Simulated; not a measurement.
Na2S at 2 levels of theory: results, times and hardware

The system is a crystal of composition Na2S. A relaxation of cell and atoms at the r²SCAN level (3 atoms, 6×6×6 k mesh) needed 50 s, on 1 thread of an Arm Neoverse V1. Every run below took under ten minutes.

Starting cell: 3 atoms, space group I4/mmm, edges of 5.384 Å, angles of 138.6°, 138.6° and 59.9°, 22.48 Å³ per atom. Relaxation of cell and atoms, run with an electronic-structure code. Settings: plane waves to 500 eV with PAW; a 6×6×6 k mesh; no spin polarisation. r²SCAN took 50 s on 1 thread of an Arm Neoverse V1. Result: relaxed volume 20.18 Å³/atom, gap 2.16 eV.

Starting cell: 6 atoms, space group P1, edges of 9.675, 4.859 and 4.910 Å, angles of 133.3°, 132.8° and 68.4°, 20.18 Å³ per atom. Relaxation of cell and atoms, run with an electronic-structure code. Further output: fields on a grid. Settings: plane waves to 420 eV with PAW; a 6×6×6 k mesh; no spin polarisation. PBEsol took 4.9 min on 2 threads of an Arm Neoverse V2. Result: relaxed volume 22.90 Å³/atom, gap 2.43 eV.

The r²SCAN run was launched with:
    dft run input.yaml --threads 1 --pin off --max-ram 3072MiB --backend cpu --events-out ev --progress --plain --runs-dir out

Times are wall-clock times, each measured once on a host shared with other jobs, which makes it rough. The times of the program are those of a development build of December 2026. Gaps are read on the k mesh, which can miss the band edges. The results hold for the settings shown, and need not be converged.
